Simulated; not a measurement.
# Timings for C2H6FNOSi: PBE, CCSD(T) and more

C2H6FNOSi (SMILES COC(=N)[SiH2]F) has 12 atoms, and is taken here as neutral and with spin multiplicity 1. A run at the CCSD(T)/def2-TZVPP level (281 basis functions) took 6.5 min, on 4 threads of an Arm Neoverse V1. Every run below took under ten minutes.

Neighbour distances include: Si–F 1.60 Å, Si–C 1.89 Å, C–O 1.34 to 1.42 Å, C–N 1.26 Å. Single points, computed with an electronic-structure code. Hardware for each run: 4 threads of an Arm Neoverse V1.

| Method | Basis | Energy (hartree) | Correlation energy (hartree) | HOMO–LUMO gap (eV) | Dipole (D) | Wall time | Notes |
| --- | --- | --- | --- | --- | --- | --- | --- |
| PBE-D4 | def2-TZVPP (281 functions) | −598.83331 | – | 5.00 | 1.30 | 3.3 s | also forces |
| r²SCAN-D4 | def2-TZVPP (281 functions) | −599.14062 | – | 5.46 | 1.33 | 6.5 s | also forces |
| B3LYP-D4 | def2-TZVPP (281 functions) | −599.36068 | – | 7.00 | 1.36 | 6.5 s | also forces |
| PBE0-D4 | def2-TZVPP (281 functions) | −598.86784 | – | 7.46 | – | 3.9 s |  |
| ωB97X-V | def2-TZVPP (281 functions) | −599.17430 | – | 12.19 | – | 10 s |  |
| B2PLYP | def2-TZVPP (281 functions) | −598.98672 | – | – | – | 8.0 s | 10 frozen orbitals |
| MP2 | def2-QZVPP (535 functions) | −598.35174 | −1.22463 | – | – | 41 s | 10 frozen orbitals |
| CCSD(T) | def2-TZVPP (281 functions) | −598.31964 | −1.21636 | – | – | 6.5 min | 10 frozen orbitals |

With matching settings and hardware, r²SCAN-D4/def2-TZVPP took about 2.0 times as long as PBE-D4/def2-TZVPP, and B3LYP-D4/def2-TZVPP about 2.0 times. No ratio to PBE-D4/def2-TZVPP is drawn for the other higher levels, since the runs differ in settings.

The CCSD(T)/def2-TZVPP run was launched with `dft run in.yaml --threads 4 --pin off --events-out ev --progress --plain --max-ram 10444MiB`.

Each time is the wall time of a single run on a shared host, where other jobs can slow it. The program was a development build of December 2026, and later builds may differ in speed. Unless noted, its times include a search for a lower state from other starts. The results hold for the settings shown, and need not be converged.
